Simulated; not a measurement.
# How long does CCSD(T) take for C2H9ClP2Si2?

C2H9ClP2Si2 (SMILES C[SiH]1P[Si](C)(Cl)P1) has 16 atoms, and is taken here as neutral and with spin multiplicity 1. A run at the CCSD(T)/def2-SVP level (163 basis functions) finished in 35 s, on 4 threads of an Arm Neoverse V1. Every run below took under a minute.

Neighbour distances include: Si–Cl 2.10 Å, Si–P 2.29 to 2.31 Å, Si–C 1.88 to 1.89 Å, P–H 1.44 to 1.45 Å. Single points, computed with an electronic-structure code. Each run used 4 threads of an Arm Neoverse V1.
- PBE0 (def2-SVPD, 235 functions; also forces): 9.6 s; energy −1802.31700 hartree, HOMO–LUMO gap 6.23 eV, dipole 1.98 D
- MP2 (def2-TZVPP, 398 functions; 27 frozen orbitals): 15 s; energy −1801.10253 hartree, correlation energy −1.09125 hartree
- CCSD(T) (def2-SVP, 163 functions; 27 frozen orbitals): 35 s; energy −1800.29487 hartree, correlation energy −0.97318 hartree

No ratio to PBE0/def2-SVPD is drawn for MP2/def2-TZVPP or CCSD(T)/def2-SVP, since the runs differ in settings.

Another geometry was used too. Neighbour distances include: Si–Cl 2.03 Å, Si–P 2.28 Å, Si–C 1.90 Å, P–H 1.38 Å. Single point, computed with an electronic-structure code. Settings: def2-SVP (163 functions); no search from other starts. r²SCAN-D4 took 2.8 s on 4 threads of an Arm Neoverse V1. Result: energy −1802.86053 hartree.

The CCSD(T)/def2-SVP run was launched with `dft run input.yaml --threads 4 --pin off --max-ram 7830MiB --events-out events.jsonl --progress --plain --runs-dir runs`.

Each time is the wall time of a single run on a host shared with other jobs, which makes it rough. The times of the program are those of a development build of December 2026. Unless noted, its times include a search for a lower state from other starts. Results belong to these settings; their convergence is not shown here.
